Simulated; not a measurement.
# C6H18GaP: results and run times by method

C6H18GaP has 26 atoms, and is taken here with a charge of −1 and with spin multiplicity 2. A run at the PBE0-D4/def2-TZVP level (379 basis functions) took 2.6 min, on 4 threads of an Intel Xeon Platinum 8488C (Sapphire Rapids). Every run below took under five minutes.

Neighbour distances include: Ga–P 2.63 Å, Ga–C 2.00 Å, C–C 1.53 Å, P–H 1.42 Å. Single points, run with an electronic-structure code. Settings: def2-TZVP (379 functions); unrestricted; no search from other starts. Each run used 4 threads of an Intel Xeon Platinum 8488C (Sapphire Rapids).
- PBE-D4 (started from an earlier run): 30 s; energy −2504.93326 hartree
- LC-ωPBE (started from an earlier run): 35 s; energy −2505.21252 hartree
- PBE0-D4: 2.6 min; energy −2505.04589 hartree

No ratio to PBE-D4 is drawn for LC-ωPBE or PBE0-D4, because of different settings or a start from an earlier run. The highest filled level lies above zero in at least one run, where the extra charge is then held only by the finite basis.

The PBE0-D4 run was launched with `dft run in.yaml --threads 4 --pin off --events-out ev --progress --plain --max-ram 6963MiB`.

Each time is the wall time of a single run on a shared host, where other jobs can slow it. The times of the program are those of a development build of December 2026. Results belong to these settings; their convergence is not shown here.
